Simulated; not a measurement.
What PBE and CCSD(T) cost for CH6BNO

CH6BNO has 10 atoms, and is taken here as neutral and with spin multiplicity 1. A run at the CCSD(T)/def2-TZVPP level (208 basis functions) needed 40 s, on 4 threads of an Arm Neoverse V2. Every run below took under a minute.

Neighbour distances include: B–O 1.30 Å, C–N 1.46 Å, B–N 1.57 Å, N–H 1.01 to 1.27 Å. The geometry comes from a search for a transition state. Single points, computed with an electronic-structure code. Each one ran with 4 threads of an Arm Neoverse V2.

Method     Basis                       Energy (hartree)  Correlation energy (hartree)  HOMO–LUMO gap (eV)  Wall time  Notes
LDA        def2-TZVPP (208 functions)  −194.97884        –                             –                   0.65 s
PBE-D4     def2-TZVPP (208 functions)  −196.39607        –                             –                   1.0 s
B97M-V     def2-TZVPP (208 functions)  −196.60665        –                             –                   4.8 s
r²SCAN-D4  def2-TZVPP (208 functions)  −196.52387        –                             –                   2.1 s
HF         STO-3G (26 functions)       −192.81964        –                             –                   0.10 s
B3LYP-D4   def2-TZVPP (208 functions)  −196.65333        –                             –                   1.4 s
PBE0-D4    def2-TZVPP (208 functions)  −196.40669        –                             7.85                1.5 s
ωB97M-V    def2-TZVPP (208 functions)  −196.54807        –                             –                   4.3 s
B2PLYP     def2-TZVPP (208 functions)  −196.47662        –                             –                   2.6 s      4 frozen orbitals
MP2        def2-QZVPP (408 functions)  −196.24734        −0.80790                      –                   10 s       4 frozen orbitals
RPA@PBE    def2-TZVPP (208 functions)  −196.59998        −1.21420                      –                   2.8 s      4 frozen orbitals
CCSD(T)    def2-TZVPP (208 functions)  −196.24079        −0.81087                      –                   40 s       4 frozen orbitals

At the same numerical settings on the same kind of machine, B2PLYP/def2-TZVPP took about 2.6 times as long as PBE-D4/def2-TZVPP, RPA@PBE/def2-TZVPP about 2.8 times and CCSD(T)/def2-TZVPP about 40 times. No ratio to PBE-D4/def2-TZVPP is drawn for MP2/def2-QZVPP, since the runs differ in settings.

The CCSD(T)/def2-TZVPP run was launched with:
    dft run in.yaml --threads 4 --pin off --events-out ev --progress --plain --max-ram 9574MiB

Times are wall-clock times, each measured once on a host shared with other jobs, which makes it rough. The times of the program are those of a development build of December 2026. Unless noted, its times include a search for a lower state from other starts. Results belong to these settings; their convergence is not shown here.
